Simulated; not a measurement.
# How long does CCSDT(Q) take for GaAsH3?

GaAsH3 has 5 atoms, and is taken here with a charge of +1 and with spin multiplicity 1. A run at the CCSDT(Q)/cc-pVTZ level (128 basis functions) finished in 93 s, on one NVIDIA H100 GPU and 2 threads of an AMD EPYC 7R13 (Zen 3).

Neighbour distances: Ga–As 2.43 Å, As–H 1.53 Å, Ga–H 1.57 Å. Single points, run with an electronic-structure code.

| Method | Basis | Energy (hartree) | Correlation energy (hartree) | Wall time | Hardware | Notes |
| --- | --- | --- | --- | --- | --- | --- |
| PBE | cc-pVTZ (128 functions) | −4161.60450 | – | 43 s | 1 thread, AMD EPYC 7R13 (Zen 3) | unrestricted |
| B97M-V | cc-pVTZ (128 functions) | −4161.45936 | – | 1.8 min | 1 thread, AMD EPYC 7R13 (Zen 3) | unrestricted |
| r²SCAN | cc-pVTZ (128 functions) | −4162.21719 | – | 73 s | 1 thread, AMD EPYC 7R13 (Zen 3) | unrestricted; also forces |
| HF | cc-pVTZ (128 functions) | −4158.95654 | – | 20 s | 1 thread, AMD EPYC 7R13 (Zen 3) | unrestricted |
| B3LYP | cc-pVTZ (128 functions) | −4162.33907 | – | 28 s | 1 thread, AMD EPYC 7R13 (Zen 3) | unrestricted |
| PBE0 | cc-pVTZ (128 functions) | −4161.71290 | – | 23 s | 1 thread, AMD EPYC 7R13 (Zen 3) | unrestricted; also forces |
| ωB97M-V | cc-pVTZ (128 functions) | −4162.00267 | – | 77 s | 1 thread, AMD EPYC 7R13 (Zen 3) | unrestricted; also forces |
| B2PLYP | cc-pVTZ (128 functions) | −4161.40998 | – | 20 s | 1 thread, AMD EPYC 7R13 (Zen 3) | 28 frozen orbitals; unrestricted |
| RPA@PBE | cc-pVTZ (128 functions) | −4159.28043 | −0.37609 | 39 s | 1 thread, AMD EPYC 7R13 (Zen 3) | 28 frozen orbitals; unrestricted |
| SC-NEVPT2(2,2) | cc-pVDZ (69 functions) | −4193.38007 | – | 8.0 s | 1 thread, Arm Neoverse V1 | frozen core; scalar-relativistic |
| CCSD(T) | cc-pVTZ (128 functions) | −4159.16518 | −0.20859 | 45 s | 1 × NVIDIA H100 + 2 threads, AMD EPYC 7R13 (Zen 3) | 28 frozen orbitals; unrestricted; also forces |
| CCSDT(Q) | cc-pVTZ (128 functions) | −4159.16688 | −0.21029 | 93 s | 1 × NVIDIA H100 + 2 threads, AMD EPYC 7R13 (Zen 3) | 28 frozen orbitals; unrestricted |

No ratio to PBE/cc-pVTZ is drawn for the higher levels, because of different hardware or settings or searches for a lower state. ⟨S²⟩ of the unrestricted determinant reaches 0.80, against 0.00 for a pure spin state. CCSDT(Q)/cc-pVTZ lies 1.70 millihartree below CCSD(T)/cc-pVTZ. The T1 diagnostic reaches 0.046, so coupled cluster is less dependable here than usual.

The CCSDT(Q)/cc-pVTZ run was launched with `dft run in.yaml --threads 2 --pin off --events-out ev --progress --plain --max-ram 24576MiB --backend cuda --devices 0, --max-vram 18GiB`.

Times are wall-clock times, each measured once on a host shared with other jobs, which makes it rough. Other jobs may have used the GPU too. The times of the program are those of a development build of December 2026. Unless noted, its times include a search for a lower state from other starts. The results hold for the settings shown, and need not be converged.
